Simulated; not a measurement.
# Timings for GeSiH2ICl: HF and r²SCAN

GeSiH2ICl (SMILES Cl[SiH]1[GeH-][I+]1) has 6 atoms, and is taken here as neutral and with spin multiplicity 1. A run at the r²SCAN-D4/def2-SVP level (104 basis functions) finished in 2.0 s, on 2 threads of an Arm Neoverse V2. Every run below took under ten seconds.

Neighbour distances include: Ge–I 2.73 Å, Si–I 2.78 Å, Ge–Si 2.40 Å, Si–Cl 2.04 Å. Single points, run with an electronic-structure code. Each one ran with 2 threads of an Arm Neoverse V2.
- r²SCAN-D4 (def2-SVP, 104 functions; no search from other starts; core potential): 2.0 s; energy −3125.21562 hartree
- HF (STO-3G, 65 functions): 0.54 s; energy −9643.83507 hartree

No cost ratio is given, since the runs differ in settings.

The r²SCAN-D4/def2-SVP run was launched with `dft run input.yaml --threads 2 --pin off --max-ram 4350MiB --events-out events.jsonl --progress --plain --runs-dir runs`.

Times are wall-clock times, each measured once on a host shared with other jobs, which makes it rough. The times of the program are those of a development build of December 2026. Unless noted, its times include a search for a lower state from other starts. Results belong to these settings; their convergence is not shown here.
